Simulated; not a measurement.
# How long does CCSD(T) take for TaO2Cl2?

TaO2Cl2 has 5 atoms, and is taken here with a charge of −1 and with spin multiplicity 1. A run at the CCSD(T)/def2-SVPD level (135 basis functions) finished in 24 s, on 4 threads of an Arm Neoverse V2, building on an earlier run. Every run below took under a minute.

Neighbour distances: Ta–Cl 2.41 Å, Ta–O 1.77 Å. Single points, run with an electronic-structure code. Settings: core potential. Each run used 4 threads of an Arm Neoverse V2.

| Method | Basis | Energy (hartree) | Correlation energy (hartree) | HOMO–LUMO gap (eV) | Wall time | Notes |
| --- | --- | --- | --- | --- | --- | --- |
| BLYP-D4 | def2-TZVPD (215 functions) | −1128.32999 | – | 3.99 | 2.9 s | no search from other starts; started from an earlier run |
| PBE-D4 | def2-TZVPD (215 functions) | −1127.86021 | – | 4.02 | 2.5 s | no search from other starts; started from an earlier run |
| r²SCAN-D4 | def2-TZVPD (215 functions) | −1128.24571 | – | 4.50 | 5.5 s | no search from other starts; started from an earlier run |
| HF | def2-TZVPD (215 functions) | −1125.53322 | – | 11.35 | 1.9 s | no search from other starts; started from an earlier run |
| BHLYP-D4 | def2-TZVPD (215 functions) | −1128.13323 | – | 8.23 | 3.9 s | no search from other starts; started from an earlier run |
| HSE06-D4 | def2-TZVPD (215 functions) | −1127.84028 | – | 5.52 | 3.5 s | no search from other starts; started from an earlier run |
| LC-ωPBE | def2-TZVPD (215 functions) | −1127.99869 | – | 10.32 | 2.8 s | no search from other starts; started from an earlier run |
| PBE0-DH | def2-SVP (96 functions) | −1129.80087 | – | – | 14 s | 12 frozen orbitals; unrestricted; density fitting; scalar-relativistic; also forces |
| MP2 | def2-TZVPD (215 functions) | −1126.78515 | −1.25192 | – | 2.9 s | 12 frozen orbitals; no search from other starts; started from an earlier run |
| RPA@PBE | def2-TZVPD (215 functions) | −1127.27898 | −1.83185 | – | 6.0 s | 12 frozen orbitals; no search from other starts; started from an earlier run |
| CCSD(T) | def2-SVPD (135 functions) | −1126.08676 | −1.05264 | – | 24 s | 12 frozen orbitals; no search from other starts; started from an earlier run |

No ratio to PBE-D4/def2-TZVPD is drawn for the higher levels, because of different settings or a start from an earlier run.

The CCSD(T)/def2-SVPD run was launched with `dft run in.yaml --threads 4 --pin off --events-out ev --progress --plain --max-ram 3916MiB`.

Each time is the wall time of a single run on a host shared with other jobs, which makes it rough. The times of the program are those of a development build of December 2026. Unless noted, its times include a search for a lower state from other starts. The results hold for the settings shown, and need not be converged.
